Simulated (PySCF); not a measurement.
# Timings for CBr2Cl: PBE, CCSD and more

CBr2Cl (SMILES Cl[C-](Br)Br) has 4 atoms, and is taken here with a charge of −1 and with spin multiplicity 1. A run at the CCSD/aug-cc-pVDZ level (122 basis functions) finished in 73 s in PySCF, on 1 thread of an Intel Xeon at 2.7 GHz. Every run below took under five minutes.

Neighbour distances: C–Br 2.02 Å, C–Cl 1.81 Å. Single points, run with PySCF 2.14.0. Each one ran with 1 thread of an Intel Xeon at 2.7 GHz.

| Method | Basis | Energy (hartree) | Correlation energy (hartree) | HOMO–LUMO gap (eV) | Wall time | Notes |
| --- | --- | --- | --- | --- | --- | --- |
| PBE | 6-31G* (96 functions) | −5644.97648 | – | 2.32 | 42 s | also forces |
| r²SCAN | 6-31G (76 functions) | −5645.70466 | – | 2.54 | 38 s | also forces |
| HF | def2-SVP (96 functions) | −5641.34617 | – | 11.40 | 10 s | also forces |
| B3LYP | 6-31G* (96 functions) | −5646.04262 | – | 3.97 | 42 s | also forces |
| PBE0 | def2-SVP (96 functions) | −5645.01726 | – | 4.57 | 33 s | also forces |
| CCSD | aug-cc-pVDZ (122 functions) | −5642.74449 | −0.61322 | – | 73 s | 24 frozen orbitals |

With matching settings and hardware, B3LYP/6-31G* took about as long as PBE/6-31G*. No ratio to PBE/6-31G* is drawn for r²SCAN/6-31G, PBE0/def2-SVP or CCSD/aug-cc-pVDZ, since the runs differ in settings. The highest filled level lies above zero in at least one run, where the extra charge is then held only by the finite basis.

The CCSD/aug-cc-pVDZ run was launched with `OMP_NUM_THREADS=1 python run.py`.

Times are wall-clock times, each measured once on a shared host, where other jobs can slow it. Results belong to these settings; their convergence is not shown here.
